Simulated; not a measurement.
# Zn12PS11: results and run times by method

The system is a supercell of composition Zn12PS11. A run at the HSE06 level (24 atoms, 1×1×1 shifted k mesh) finished in 10 s, on one NVIDIA H100 GPU and 4 threads of an AMD EPYC 7R13 (Zen 3).

Cell: 24 atoms, edges of 7.575, 7.575 and 11.362 Å, angles of 60°, 19.21 Å³ per atom. Single points with forces, populations and analysis of states, run with an electronic-structure code. Settings: a 1×1×1 shifted k mesh; spin-polarised; symmetry off.

| Method | Basis | Gap (eV) | Largest force (eV/Å) | Net moment (μB) | Wall time | Hardware |
| --- | --- | --- | --- | --- | --- | --- |
| r²SCAN | PAW, 500 eV | 0.46 | 0.103 | 1.00 | 49 s | 4 threads, AMD EPYC 7R13 (Zen 3) |
| HSE06 | PAW, 420 eV | – | 0.278 | – | 10 s | 1 × NVIDIA H100 + 4 threads, AMD EPYC 7R13 (Zen 3) |

No cost ratio is given, since the runs differ in hardware and settings. At one k point in this cell, the results of HSE06 may be off.

The HSE06 run was launched with `dft run in.yaml --threads 4 --pin off --max-ram 42750MiB --runs-dir r --events-out ev --progress --plain --backend cuda --devices 0, --max-vram 37GiB`.

Each time is the wall time of a single run on a shared host, where other jobs can slow it. Other jobs may have used the GPU too. The times of the program are those of a development build of December 2026. With spin, its times can include a search for a lower state. Gaps lie between the cell's highest filled and lowest empty level on the k mesh. The 1×1×1 mesh is coarse, and a denser one would cost more. Results belong to these settings; their convergence is not shown here.
